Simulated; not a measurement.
# C4H3P: results and run times by method

C4H3P has 8 atoms, and is taken here as neutral and with spin multiplicity 1. A run at the r²SCAN-D4/def2-SVP level (89 basis functions) took 3.6 s, on 1 thread of an Intel Xeon at 2.5 GHz (Skylake/Cascade Lake). Every run below took under ten seconds.

Neighbour distances: C–P 1.76 to 1.81 Å, C–C 1.30 to 1.38 Å, C–H 1.06 to 1.07 Å. Single points, run with an electronic-structure code. Each one ran with 1 thread of an Intel Xeon at 2.5 GHz (Skylake/Cascade Lake).

| Method | Basis | Energy (hartree) | Wall time | Notes |
| --- | --- | --- | --- | --- |
| r²SCAN-D4 | def2-SVP (89 functions) | −495.09596 | 3.6 s | no search from other starts |
| HF | STO-3G (32 functions) | −488.05786 | 0.67 s |  |

No cost ratio is given, since the runs differ in settings.

The r²SCAN-D4/def2-SVP run was launched with `dft run input.yaml --threads 1 --pin off --max-ram 2610MiB --events-out events.jsonl --progress --plain --runs-dir runs`.

Each time is the wall time of a single run on a host shared with other jobs, which makes it rough. The program was a development build of December 2026, and later builds may differ in speed. Unless noted, its times include a search for a lower state from other starts. Results belong to these settings; their convergence is not shown here.
